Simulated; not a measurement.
# What PBE and RPA@PBE cost for CeF6

CeF6 has 7 atoms, and is taken here with a charge of −3 and with spin multiplicity 2. A run at the RPA@PBE/def2-TZVP level (279 basis functions) needed 26 s, on 4 threads of an Intel Xeon Platinum 8375C (Ice Lake), building on an earlier run.

Neighbour distances: Ce–F 2.16 Å. Single points, run with an electronic-structure code. Settings: def2-TZVP (279 functions); unrestricted; no search from other starts; core potential; started from an earlier run. Each one ran with 4 threads of an Intel Xeon Platinum 8375C (Ice Lake).

| Method | Energy (hartree) | Correlation energy (hartree) | Wall time | Notes |
| --- | --- | --- | --- | --- |
| PBE-D4 | −1073.96645 | – | 11 s |  |
| r²SCAN-D4 | −1074.41793 | – | 20 s |  |
| BHLYP-D4 | −1074.15058 | – | 15 s |  |
| PBE0-D4 | −1073.90618 | – | 17 s |  |
| B2PLYP | −1074.03560 | – | 17 s | 10 frozen orbitals |
| MP2 | −1073.11693 | −2.56514 | 12 s | 10 frozen orbitals |
| RPA@PBE | −1073.90455 | −3.60587 | 26 s | 10 frozen orbitals |

No ratio to PBE-D4 is drawn for the higher levels, because of a start from an earlier run. The highest filled level lies above zero in at least one run, where the extra charge is then held only by the finite basis.

The RPA@PBE run was launched with `dft run in.yaml --threads 4 --pin off --events-out ev --progress --plain --max-ram 8704MiB`.

Each time is the wall time of a single run on a shared host, where other jobs can slow it. The times of the program are those of a development build of December 2026. The results hold for the settings shown, and need not be converged.
